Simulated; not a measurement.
# AlSiNH3: results and run times by method

AlSiNH3 has 6 atoms, and is taken here as neutral and with spin multiplicity 2. A run at the CCSD(T)/def2-TZVPP level (157 basis functions) took 1.7 min, on 2 threads of an Intel Xeon Platinum 8259CL (Cascade Lake). Every run below took under five minutes.

Neighbour distances: Si–N 1.71 Å, Al–N 1.72 Å, Si–H 1.49 Å. Single points, computed with an electronic-structure code. Settings: def2-TZVPP (157 functions); unrestricted. Hardware for each run: 2 threads of an Intel Xeon Platinum 8259CL (Cascade Lake).

| Method | Energy (hartree) | Correlation energy (hartree) | Wall time | Notes |
| --- | --- | --- | --- | --- |
| PBE-D4 | −588.12667 | – | 6.0 s |  |
| r²SCAN-D4 | −588.39139 | – | 14 s |  |
| B3LYP-D4 | −588.53228 | – | 9.0 s |  |
| PBE0-D4 | −588.17262 | – | 11 s |  |
| ωB97M-V | −588.41115 | – | 37 s |  |
| CCSD(T) | −587.47889 | −0.41275 | 1.7 min | 11 frozen orbitals |

No ratio to PBE-D4 is drawn for the higher levels, because of different settings or searches for a lower state. ⟨S²⟩ of the unrestricted determinant reaches 0.97, against 0.75 for a pure spin state. The T1 diagnostic reaches 0.078, so coupled cluster is less dependable here than usual.

The CCSD(T) run was launched with `dft run in.yaml --threads 2 --pin off --events-out ev --progress --plain --max-ram 4352MiB`.

Times are wall-clock times, each measured once on a shared host, where other jobs can slow it. The times of the program are those of a development build of December 2026. Unless noted, its times include a search for a lower state from other starts. The results hold for the settings shown, and need not be converged.
